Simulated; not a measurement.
# What PBE and CCSD(T) cost for Sn3

Sn3 has 3 atoms, and is taken here with a charge of +1 and with spin multiplicity 4, which need not be its ground state. A run at the CCSD(T)/def2-SVP level (78 basis functions) finished in 5.5 s, on 4 threads of an Arm Neoverse V1, building on an earlier run.

Neighbour distances: Sn–Sn 3.05 Å. Single points, computed with an electronic-structure code. Settings: unrestricted; no search from other starts. Each run used 4 threads of an Arm Neoverse V1.

| Method | Basis | Energy (hartree) | Correlation energy (hartree) | Wall time | Notes |
| --- | --- | --- | --- | --- | --- |
| PBE-D4 | def2-TZVP (150 functions) | −642.70346 | – | 2.6 s | core potential; started from an earlier run |
| revPBE-D4 | def2-TZVP (150 functions) | −642.85589 | – | 2.8 s | core potential; started from an earlier run |
| r²SCAN-D4 | def2-TZVP (150 functions) | −642.93119 | – | 16 s | core potential; started from an earlier run |
| HF | STO-3G (81 functions) | −17889.71929 | – | 8.0 s |  |
| HSE06-D4 | def2-TZVP (150 functions) | −642.71204 | – | 4.5 s | core potential; started from an earlier run |
| PBE0-D4 | def2-TZVP (150 functions) | −642.71472 | – | 6.0 s | core potential; started from an earlier run |
| ωB97M-V | def2-TZVP (150 functions) | −642.53427 | – | 43 s | core potential; started from an earlier run |
| B2PLYP | def2-TZVP (150 functions) | −642.06702 | – | 7.0 s | 12 frozen orbitals; core potential; started from an earlier run |
| MP2 | def2-TZVP (150 functions) | −640.74324 | −0.86825 | 4.7 s | 12 frozen orbitals; core potential; started from an earlier run |
| RPA@PBE | def2-TZVP (150 functions) | −641.00809 | −1.17575 | 6.5 s | 12 frozen orbitals; core potential; started from an earlier run |
| CCSD(T) | def2-SVP (78 functions) | −640.13363 | −0.27877 | 5.5 s | 12 frozen orbitals; core potential; started from an earlier run |

No ratio to PBE-D4/def2-TZVP is drawn for the higher levels, because of different settings or a start from an earlier run. ⟨S²⟩ of the unrestricted determinant reaches 4.37, against 3.75 for a pure spin state.

The CCSD(T)/def2-SVP run was launched with `dft run in.yaml --threads 4 --pin off --events-out ev --progress --plain --max-ram 3916MiB`.

Each time is the wall time of a single run on a shared host, where other jobs can slow it. The program was a development build of December 2026, and later builds may differ in speed. The results hold for the settings shown, and need not be converged.
